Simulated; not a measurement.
# The cost of calculations on TaNH3

TaNH3 has 5 atoms, and is taken here as neutral and with spin multiplicity 2. A run at the RPA@PBE/def2-SVP level (61 basis functions) finished in 78 s, on 1 thread of an AMD EPYC 7R13 (Zen 3).

Neighbour distances: Ta–N 2.28 Å, N–H 1.02 Å. Single points, run with an electronic-structure code. Settings: def2-SVP (61 functions); unrestricted; core potential. Each one ran with 1 thread of an AMD EPYC 7R13 (Zen 3).

| Method | Energy (hartree) | Correlation energy (hartree) | Dipole (D) | Wall time | Notes |
| --- | --- | --- | --- | --- | --- |
| LDA | −112.74679 | – | – | 27 s |  |
| PBE | −113.30966 | – | – | 69 s |  |
| r²SCAN | −113.34867 | – | 4.86 | 3.1 min | also forces |
| HF | −112.41523 | – | – | 18 s |  |
| B3LYP | −113.38040 | – | – | 59 s |  |
| PBE0 | −113.27565 | – | 4.84 | 73 s | also forces |
| ωB97M-V | −113.23271 | – | 4.92 | 8.0 min | also forces |
| B2PLYP | −113.09899 | – | – | 64 s | 5 frozen orbitals |
| RPA@PBE | −112.85082 | −0.45929 | – | 78 s | 5 frozen orbitals |

No ratio to PBE is drawn for the higher levels, because of different settings or searches for a lower state. ⟨S²⟩ of the unrestricted determinant reaches 2.19, against 0.75 for a pure spin state.

The RPA@PBE run was launched with `dft run in.yaml --threads 1 --pin off --events-out ev --progress --plain --max-ram 4096MiB --backend cpu`.

Times are wall-clock times, each measured once on a host shared with other jobs, which makes it rough. The times of the program are those of a development build of December 2026. Unless noted, its times include a search for a lower state from other starts. Results belong to these settings; their convergence is not shown here.
